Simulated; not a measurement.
Li2CuGe at 2 levels of theory: results, times and hardware

The system is a crystal of composition Li2CuGe. A relaxation of cell and atoms at the r²SCAN level (4 atoms, 14×14×14 k mesh) took 2.1 min, on 1 thread of an Arm Neoverse V1. Every run below took under five minutes.

Starting cell: 4 atoms, space group F-43m, edges of 4.166 Å, angles of 60°, 12.79 Å³ per atom. Relaxations of cell and atoms, run with an electronic-structure code. Settings: a 14×14×14 k mesh; no spin polarisation.

Method  Basis        Relaxed volume (Å³/atom)  Gap (eV)  Wall time  Hardware
PBE     PAW, 420 eV  13.27                     none      92 s       1 thread, Arm Neoverse N1
r²SCAN  PAW, 500 eV  12.90                     none      2.1 min    1 thread, Arm Neoverse V1

No cost ratio is given, since the runs differ in hardware and settings.

The r²SCAN run was launched with:
    dft run input.yaml --threads 1 --pin off --max-ram 2560MiB --backend cpu --events-out ev --progress --plain --runs-dir out

Times are wall-clock times, each measured once on a host shared with other jobs, which makes it rough. The program was a development build of December 2026, and later builds may differ in speed. The results hold for the settings shown, and need not be converged.
